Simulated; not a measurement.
# InSiH6O2F at 2 levels of theory: results, times and hardware

InSiH6O2F has 11 atoms, and is taken here as neutral and with spin multiplicity 1. A geometry optimisation at the B3LYP/def2-SVP level (116 basis functions) finished in 92 s, on 2 threads of an Intel Xeon Platinum 8488C (Sapphire Rapids). Every run below took under five minutes.

Neighbour distances at the start include: In–Si 2.54 Å, In–O 2.01 Å, Si–H 1.49 to 1.50 Å, F–H 0.91 Å. No bond of normal length joins InSiH5O2 and HF, which come within 1.95 Å. Geometry optimisation, computed with an electronic-structure code. Settings: def2-SVP (116 functions); core potential. B3LYP took 92 s on 2 threads of an Intel Xeon Platinum 8488C (Sapphire Rapids). Result: energy −733.38661 hartree, dipole 3.03 D.

Neighbour distances at the start include: In–Si 2.54 Å, In–O 2.00 Å, Si–H 1.49 to 1.50 Å, F–H 0.91 Å. No bond of normal length joins InSiH5O2 and HF, which come within 1.98 Å. Geometry optimisation, computed with an electronic-structure code. Settings: def2-SVP (116 functions); core potential. PBE0 took 4.8 min on 2 threads of an Arm Neoverse N1. Result: energy −732.91498 hartree, dipole 3.27 D.

The B3LYP run was launched with `dft run input.yaml --threads 2 --pin off --max-ram 3072MiB --backend cpu --events-out ev --progress --plain --runs-dir out`.

Each time is the wall time of a single run on a shared host, where other jobs can slow it. The times of the program are those of a development build of December 2026. Unless noted, its times include a search for a lower state from other starts. Results belong to these settings; their convergence is not shown here.
